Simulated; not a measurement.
# What HF and r²SCAN cost for C3H8BZn

C3H8BZn has 13 atoms, and is taken here with a charge of +1 and with spin multiplicity 1. A run at the r²SCAN-D4/def2-SVP level (127 basis functions) took 3.3 s, on 2 threads of an Arm Neoverse V1. Every run below took under ten seconds.

Neighbour distances include: Zn–B 2.06 Å, C–C 1.52 to 1.57 Å, B–C 1.52 to 1.93 Å, C–H 1.09 to 1.12 Å. Single points, run with an electronic-structure code. Each run used 2 threads of an Arm Neoverse V1.

| Method | Basis | Energy (hartree) | Wall time | Notes |
| --- | --- | --- | --- | --- |
| r²SCAN-D4 | def2-SVP (127 functions) | −1922.60209 | 3.3 s | no search from other starts |
| HF | STO-3G (46 functions) | −1898.33517 | 1.1 s |  |

No cost ratio is given, since the runs differ in settings.

The r²SCAN-D4/def2-SVP run was launched with `dft run input.yaml --threads 2 --pin off --max-ram 4350MiB --events-out events.jsonl --progress --plain --runs-dir runs`.

Times are wall-clock times, each measured once on a host shared with other jobs, which makes it rough. The program was a development build of December 2026, and later builds may differ in speed. Unless noted, its times include a search for a lower state from other starts. Results belong to these settings; their convergence is not shown here.
